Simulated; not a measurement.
How long does PBE0 take for C14H42Si6?

C14H42Si6 (SMILES C[Si](C)(C)[Si](C)(C)[Si](C)(C)[Si](C)(C)[Si](C)(C)[Si](C)(C)C) has 62 atoms, and is taken here as neutral and with spin multiplicity 3, which need not be its ground state. A run at the PBE0-D4/def2-TZVP level (908 basis functions) needed 16 s, on one NVIDIA H100 GPU and 2 threads of an AMD EPYC 7R13 (Zen 3). Every run below took under a minute.

Neighbour distances: Si–Si 2.36 to 2.37 Å, Si–C 1.90 to 1.91 Å, C–H 1.11 Å. Single points, run with an electronic-structure code. Settings: def2-TZVP (908 functions); unrestricted; no search from other starts; density fitting. Hardware for each run: one NVIDIA H100 GPU and 2 threads of an AMD EPYC 7R13 (Zen 3).

Method   Energy (hartree)  Wall time  Notes
PBE-D4   −2294.38328       12 s       started from an earlier run
PBE0-D4  −2294.65069       16 s

No cost ratio is given, since the runs differ in settings.

The PBE0-D4 run was launched with:
    dft run in.yaml --threads 2 --pin off --events-out ev --progress --plain --max-ram 32768MiB --backend cuda --devices 0, --max-vram 18GiB

Each time is the wall time of a single run on a shared host, where other jobs can slow it. Other jobs may have used the GPU too. The program was a development build of December 2026, and later builds may differ in speed. The results hold for the settings shown, and need not be converged.
